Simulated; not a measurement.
# Si2H4Se at 2 levels of theory: results, times and hardware

Si2H4Se (SMILES [SiH3][Si]#[SeH]) has 7 atoms, and is taken here as neutral and with spin multiplicity 1. A run at the r²SCAN-D4/def2-SVP level (88 basis functions) finished in 4.8 s, on 1 thread of an Intel Xeon at 2.5 GHz (Skylake/Cascade Lake).

Neighbour distances: Si–Se 2.34 Å, Si–Si 2.33 Å, Se–H 1.43 Å, Si–H 1.47 Å. Single points, computed with an electronic-structure code. Hardware for each run: 1 thread of an Intel Xeon at 2.5 GHz (Skylake/Cascade Lake).

| Method | Basis | Energy (hartree) | Wall time | Notes |
| --- | --- | --- | --- | --- |
| r²SCAN-D4 | def2-SVP (88 functions) | −2982.37705 | 4.8 s | no search from other starts |
| HF | STO-3G (40 functions) | −2947.06365 | 1.5 s |  |

No ratio is drawn from the two times, since the runs differ in settings.

The r²SCAN-D4/def2-SVP run was launched with `dft run input.yaml --threads 1 --pin off --max-ram 2610MiB --events-out events.jsonl --progress --plain --runs-dir runs`.

Times are wall-clock times, each measured once on a host shared with other jobs, which makes it rough. The times of the program are those of a development build of December 2026. Unless noted, its times include a search for a lower state from other starts. Results belong to these settings; their convergence is not shown here.
